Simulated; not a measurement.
# C2H3S: results and run times by method

C2H3S has 6 atoms, and is taken here with a charge of −1 and with spin multiplicity 1. A run at the CCSD(T)/def2-TZVPPD level (176 basis functions) finished in 34 s, on 2 threads of an Arm Neoverse V1.

Neighbour distances: C–S 1.55 to 1.71 Å, S–H 1.43 Å, C–H 1.09 Å. Single points, run with an electronic-structure code. Settings: def2-TZVPPD (176 functions). Each one ran with 2 threads of an Arm Neoverse V1.

| Method | Energy (hartree) | Correlation energy (hartree) | HOMO–LUMO gap (eV) | Wall time | Notes |
| --- | --- | --- | --- | --- | --- |
| PBE-D4 | −475.78914 | – | – | 1.8 s |  |
| r²SCAN-D4 | −475.97840 | – | – | 4.2 s |  |
| B3LYP-D4 | −476.07762 | – | – | 2.7 s |  |
| PBE0-D4 | −475.81185 | – | 3.91 | 2.5 s |  |
| ωB97M-V | −475.97763 | – | – | 9.5 s |  |
| CCSD(T) | −475.39813 | −0.60432 | – | 34 s | 7 frozen orbitals |

With matching settings and hardware, r²SCAN-D4 took about 2.4 times as long as PBE-D4, ωB97M-V about 5.4 times and CCSD(T) about 19 times.

The CCSD(T) run was launched with `dft run in.yaml --threads 2 --pin off --events-out ev --progress --plain --max-ram 4352MiB`.

Each time is the wall time of a single run on a host shared with other jobs, which makes it rough. The times of the program are those of a development build of December 2026. Unless noted, its times include a search for a lower state from other starts. The results hold for the settings shown, and need not be converged.
